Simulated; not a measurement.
# How long does r²SCAN take for GaGeSiH4Cl?

GaGeSiH4Cl has 8 atoms, and is taken here as neutral and with spin multiplicity 1. A run at the r²SCAN-D4/def2-SVP level (120 basis functions) took 2.5 s, on 2 threads of an Intel Xeon Platinum 8259CL (Cascade Lake). Every run below took under ten seconds.

Neighbour distances include: Ge–Cl 2.39 Å, Ga–Cl 2.36 Å, Ge–Si 2.52 Å, Ga–Si 2.48 Å. Single points, computed with an electronic-structure code. Hardware for each run: 2 threads of an Intel Xeon Platinum 8259CL (Cascade Lake).
- r²SCAN-D4 (def2-SVP, 120 functions; no search from other starts): 2.5 s; energy −4753.15741 hartree, HOMO–LUMO gap 2.85 eV
- HF (STO-3G, 58 functions): 2.3 s; energy −4695.12341 hartree

No cost ratio is given, since the runs differ in settings.

The r²SCAN-D4/def2-SVP run was launched with `dft run input.yaml --threads 2 --pin off --max-ram 4350MiB --events-out events.jsonl --progress --plain --runs-dir runs`.

Each time is the wall time of a single run on a host shared with other jobs, which makes it rough. The program was a development build of December 2026, and later builds may differ in speed. Unless noted, its times include a search for a lower state from other starts. Results belong to these settings; their convergence is not shown here.
